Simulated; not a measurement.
# The cost of calculations on NiO2

NiO2 (SMILES [O]1[O][Ni]1) has 3 atoms, and is taken here as neutral and with spin multiplicity 1. A run at the PBE0-D4/def2-SVPD level (80 basis functions) needed 1.4 s, on 4 threads of an Intel Xeon at 2.5 GHz (Skylake/Cascade Lake).

Neighbour distances: Ni–O 1.77 Å, O–O 1.36 Å. Single points, computed with an electronic-structure code. Each run used 4 threads of an Intel Xeon at 2.5 GHz (Skylake/Cascade Lake).

| Method | Basis | Energy (hartree) | Wall time | Notes |
| --- | --- | --- | --- | --- |
| LDA | def2-TZVPPD | −1655.02511 | 8.3 s |  |
| PBE-D4 | def2-TZVPPD | −1658.34889 | 11 s |  |
| r²SCAN-D4 | def2-TZVPPD | −1658.62721 | 9.9 s |  |
| B3LYP-D4 | def2-TZVPPD | −1658.74748 | 2.6 s |  |
| PBE0-D4 | def2-SVPD (80 functions) | −1657.90627 | 1.4 s |  |
| ωB97M-V | def2-TZVPPD | −1658.57516 | 15 s |  |
| B2PLYP | def2-TZVPPD | −1658.45431 | 6.1 s | 7 frozen orbitals |

At the same numerical settings on the same kind of machine, r²SCAN-D4/def2-TZVPPD took about as long as PBE-D4/def2-TZVPPD, ωB97M-V/def2-TZVPPD about 1.4 times as long and B2PLYP/def2-TZVPPD about 0.56 times as long. A ratio under one can come from fewer iterations or a quieter host. No ratio to PBE-D4/def2-TZVPPD is drawn for PBE0-D4/def2-SVPD, since the runs differ in settings.

The PBE0-D4/def2-SVPD run was launched with `dft run input.yaml --threads 4 --pin off --max-ram 10240MiB --backend cpu --events-out ev --progress --plain --runs-dir out`.

Each time is the wall time of a single run on a host shared with other jobs, which makes it rough. The program was a development build of December 2026, and later builds may differ in speed. Unless noted, its times include a search for a lower state from other starts. The results hold for the settings shown, and need not be converged.
